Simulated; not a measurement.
# The cost of calculations on Ca2F4

Ca2F4 has 6 atoms, and is taken here as neutral and with spin multiplicity 1. A run at the CCSD(T)/def2-SVP level (104 basis functions) took 6.5 s, on 4 threads of an Arm Neoverse V2, building on an earlier run. Every run below took under ten seconds.

Neighbour distances: Ca–Ca 3.35 Å, Ca–F 1.98 to 2.17 Å. Single points, run with an electronic-structure code. Settings: no search from other starts; started from an earlier run. Each run used 4 threads of an Arm Neoverse V2.

| Method | Basis | Energy (hartree) | Correlation energy (hartree) | HOMO–LUMO gap (eV) | Wall time | Notes |
| --- | --- | --- | --- | --- | --- | --- |
| LDA | def2-TZVP (196 functions) | −1748.92293 | – | 5.19 | 0.95 s |  |
| PBE-D4 | def2-TZVP (196 functions) | −1754.31516 | – | 5.01 | 1.5 s |  |
| B97M-V | def2-TZVP (196 functions) | −1754.63736 | – | 5.64 | 6.0 s |  |
| r²SCAN-D4 | def2-TZVP (196 functions) | −1754.90151 | – | 5.98 | 3.0 s |  |
| HF | def2-TZVP (196 functions) | −1751.83744 | – | 14.35 | 1.5 s |  |
| PBE0-D4 | def2-TZVP (196 functions) | −1754.39312 | – | 7.55 | 2.3 s |  |
| ωB97M-V | def2-TZVP (196 functions) | −1754.97991 | – | 11.06 | 8.0 s |  |
| PBE-QIDH | def2-TZVP (196 functions) | −1754.14414 | – | – | 3.8 s | 14 frozen orbitals |
| MP2 | def2-TZVP (196 functions) | −1753.28292 | −1.44546 | – | 1.9 s | 14 frozen orbitals |
| RPA@PBE | def2-TZVP (196 functions) | −1753.89092 | −2.14886 | – | 3.7 s | 14 frozen orbitals |
| CCSD(T) | def2-SVP (104 functions) | −1752.23125 | −1.04778 | – | 6.5 s | 14 frozen orbitals |

No ratio to PBE-D4/def2-TZVP is drawn for the higher levels, because of different settings or a start from an earlier run.

The CCSD(T)/def2-SVP run was launched with `dft run in.yaml --threads 4 --pin off --events-out ev --progress --plain --max-ram 3916MiB`.

Times are wall-clock times, each measured once on a host shared with other jobs, which makes it rough. The times of the program are those of a development build of December 2026. The results hold for the settings shown, and need not be converged.
